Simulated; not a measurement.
# C2H3MgO at 6 levels of theory: results, times and hardware

C2H3MgO has 7 atoms, and is taken here with a charge of −1 and with spin multiplicity 1. A run at the CCSD(T)/def2-TZVPPD level (200 basis functions) needed 2.0 min, on 2 threads of an Arm Neoverse V1. Every run below took under five minutes.

Neighbour distances include: Mg–O 1.93 Å, Mg–C 2.03 Å, C–O 1.35 Å, C–C 1.35 Å. Single points, run with an electronic-structure code. Settings: def2-TZVPPD (200 functions). Each run used 2 threads of an Arm Neoverse V1.
- PBE-D4: 2.4 s; energy −353.07429 hartree
- r²SCAN-D4: 6.0 s; energy −353.26404 hartree
- B3LYP-D4: 3.8 s; energy −353.41010 hartree
- PBE0-D4: 3.6 s; energy −353.08997 hartree, HOMO–LUMO gap 3.49 eV
- ωB97M-V: 13 s; energy −353.30339 hartree
- CCSD(T) (4 frozen orbitals): 2.0 min; energy −352.81403 hartree, correlation energy −0.84198 hartree

On like hardware and at like settings, r²SCAN-D4 took about 2.5 times as long as PBE-D4, ωB97M-V about 5.2 times and CCSD(T) about 49 times.

The CCSD(T) run was launched with `dft run in.yaml --threads 2 --pin off --events-out ev --progress --plain --max-ram 4352MiB`.

Each time is the wall time of a single run on a shared host, where other jobs can slow it. The times of the program are those of a development build of December 2026. Unless noted, its times include a search for a lower state from other starts. The results hold for the settings shown, and need not be converged.
